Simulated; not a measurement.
# The cost of calculations on SrMg3

The system is a crystal of composition SrMg3. A relaxation of cell and atoms at the r²SCAN level (4 atoms, 9×9×3 k mesh) took 34 s, on 2 threads of an Arm Neoverse V1. Every run below took under a minute.

Starting cell: 4 atoms, space group P-6m2, edges of 3.569, 3.569 and 10.942 Å, angles of 90°, 90° and 120°, 30.17 Å³ per atom. Relaxations of cell and atoms, computed with an electronic-structure code. Settings: a 9×9×3 k mesh; no spin polarisation. Hardware for each run: 2 threads of an Arm Neoverse V1.

| Method | Basis | Relaxed volume (Å³/atom) | Gap (eV) | Wall time | Notes |
| --- | --- | --- | --- | --- | --- |
| LDA | PAW, 420 eV | 27.40 | none | 36 s | also fields on a grid |
| PBE | PAW, 420 eV | 30.98 | none | 30 s | also fields on a grid |
| r²SCAN | PAW, 500 eV | 29.75 | none | 34 s |  |

No ratio to PBE is drawn for r²SCAN, since the runs differ in settings.

The r²SCAN run was launched with `dft run input.yaml --threads 2 --pin off --max-ram 5632MiB --backend cpu --events-out ev --progress --plain --runs-dir out`.

Each time is the wall time of a single run on a host shared with other jobs, which makes it rough. The program was a development build of December 2026, and later builds may differ in speed. Results belong to these settings; their convergence is not shown here.
